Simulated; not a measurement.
# C3H8B2F2 at 2 levels of theory: results, times and hardware

C3H8B2F2 (SMILES BC(C)CB(F)F) has 15 atoms, and is taken here as neutral and with spin multiplicity 1. A run at the r²SCAN-D4/def2-SVP level (138 basis functions) finished in 1.6 s, on 4 threads of an Arm Neoverse V1. Every run below took under ten seconds.

Neighbour distances include: B–F 1.32 Å, C–C 1.53 to 1.55 Å, B–C 1.57 to 1.58 Å, C–H 1.09 to 1.10 Å. Single points, run with an electronic-structure code. Each run used 4 threads of an Arm Neoverse V1.
- r²SCAN-D4 (def2-SVP, 138 functions; no search from other starts): 1.6 s; energy −368.14887 hartree
- HF (STO-3G, 43 functions): 0.16 s; energy −361.82331 hartree

No ratio is drawn from the two times, since the runs differ in settings.

The r²SCAN-D4/def2-SVP run was launched with `dft run input.yaml --threads 4 --pin off --max-ram 7830MiB --events-out events.jsonl --progress --plain --runs-dir runs`.

Each time is the wall time of a single run on a host shared with other jobs, which makes it rough. The times of the program are those of a development build of December 2026. Unless noted, its times include a search for a lower state from other starts. The results hold for the settings shown, and need not be converged.
